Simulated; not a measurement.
# What PBE and RPA@PBE cost for Na11

Na11 has 11 atoms, and is taken here with a charge of +1 and with spin multiplicity 1. A run at the RPA@PBE/def2-SVP level (165 basis functions) finished in 6.0 s, on 4 threads of an Intel Xeon Platinum 8488C (Sapphire Rapids), building on an earlier run.

Neighbour distances: Na–Na 3.33 to 3.89 Å. Single points, run with an electronic-structure code. Settings: no search from other starts; started from an earlier run. Hardware for each run: 4 threads of an Intel Xeon Platinum 8488C (Sapphire Rapids).

| Method | Basis | Energy (hartree) | Correlation energy (hartree) | HOMO–LUMO gap (eV) | Wall time | Notes |
| --- | --- | --- | --- | --- | --- | --- |
| PBE | def2-SVP (165 functions) | −1783.25502 | – | 0.68 | 3.6 s |  |
| r²SCAN | def2-TZVP (352 functions) | −1784.81389 | – | 0.74 | 16 s |  |
| PBE0 | def2-SVP (165 functions) | −1783.40802 | – | 1.43 | 6.0 s |  |
| MP2 | def2-SVP (165 functions) | −1779.81940 | −0.15962 | – | 3.6 s | 11 frozen orbitals |
| RPA@PBE | def2-SVP (165 functions) | −1779.97409 | −0.35113 | – | 6.0 s | 11 frozen orbitals |

No ratio to PBE/def2-SVP is drawn for the higher levels, because of different settings or a start from an earlier run.

The RPA@PBE/def2-SVP run was launched with `dft run in.yaml --threads 4 --pin off --events-out ev --progress --plain --max-ram 4787MiB`.

Times are wall-clock times, each measured once on a host shared with other jobs, which makes it rough. The times of the program are those of a development build of December 2026. Results belong to these settings; their convergence is not shown here.
